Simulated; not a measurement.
GaBH3F at 8 levels of theory: results, times and hardware

GaBH3F has 6 atoms, and is taken here with a charge of +1 and with spin multiplicity 2. A run at the CCSD(T)/def2-TZVPP level (152 basis functions) took 1.8 min, on 2 threads of an Arm Neoverse V2. Every run below took under five minutes.

Neighbour distances: Ga–F 1.77 Å, Ga–B 2.08 Å, Ga–H 1.56 Å, B–H 1.20 Å. Single points, run with an electronic-structure code. Settings: unrestricted. Hardware for each run: 2 threads of an Arm Neoverse V2.

Method     Basis                       Energy (hartree)  Correlation energy (hartree)  Wall time  Notes
PBE-D4     def2-TZVPP (152 functions)  −2050.58956       –                             3.0 s
r²SCAN-D4  def2-TZVPP (152 functions)  −2050.94885       –                             6.0 s
B3LYP-D4   def2-TZVPP (152 functions)  −2051.08063       –                             3.2 s
PBE0-D4    def2-TZVPP (152 functions)  −2050.62681       –                             3.1 s
ωB97M-V    def2-TZVPP (152 functions)  −2050.85788       –                             12 s
B2PLYP     def2-TZVPP (152 functions)  −2050.56805       –                             8.0 s      11 frozen orbitals
MP2        def2-QZVPP (293 functions)  −2049.68248       −0.82406                      40 s       11 frozen orbitals
CCSD(T)    def2-TZVPP (152 functions)  −2049.39888       −0.58746                      1.8 min    11 frozen orbitals

No ratio to PBE-D4/def2-TZVPP is drawn for the higher levels, because of different settings or searches for a lower state.

The CCSD(T)/def2-TZVPP run was launched with:
    dft run in.yaml --threads 2 --pin off --events-out ev --progress --plain --max-ram 4352MiB

Each time is the wall time of a single run on a shared host, where other jobs can slow it. The times of the program are those of a development build of December 2026. Unless noted, its times include a search for a lower state from other starts. The results hold for the settings shown, and need not be converged.
